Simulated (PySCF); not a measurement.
# Timings for C5H14SSi: WP04 and PBE0

C5H14SSi (SMILES CC(C)CCS[SiH3]) has 21 atoms, and is taken here as neutral and with spin multiplicity 1. An NMR calculation at the PBE0/pcSseg-1 level (203 basis functions) finished in 65 s in PySCF, on 1 thread of an Arm Neoverse N1. Every run below took under five minutes.

Neighbour distances include: Si–S 2.14 Å, C–S 1.83 Å, C–C 1.52 to 1.53 Å, Si–H 1.49 to 1.50 Å. NMR calculations, computed with PySCF 2.14.0 (with in-house routines). Settings: pcSseg-1 (203 functions); density fitting. Hardware for each run: 1 thread of an Arm Neoverse N1.
- PBE0 (continuum solvent, tetrahydrofuran): 65 s; mean C shielding 153.9 ppm, mean H shielding 29.26 ppm, HOMO–LUMO gap 7.34 eV
- WP04: 66 s; mean C shielding 140.0 ppm, mean H shielding 29.77 ppm, HOMO–LUMO gap 6.51 eV

No cost ratio is given, since the runs differ in settings.

Times are wall-clock times, each measured once on a shared host, where other jobs can slow it. Results belong to these settings; their convergence is not shown here.
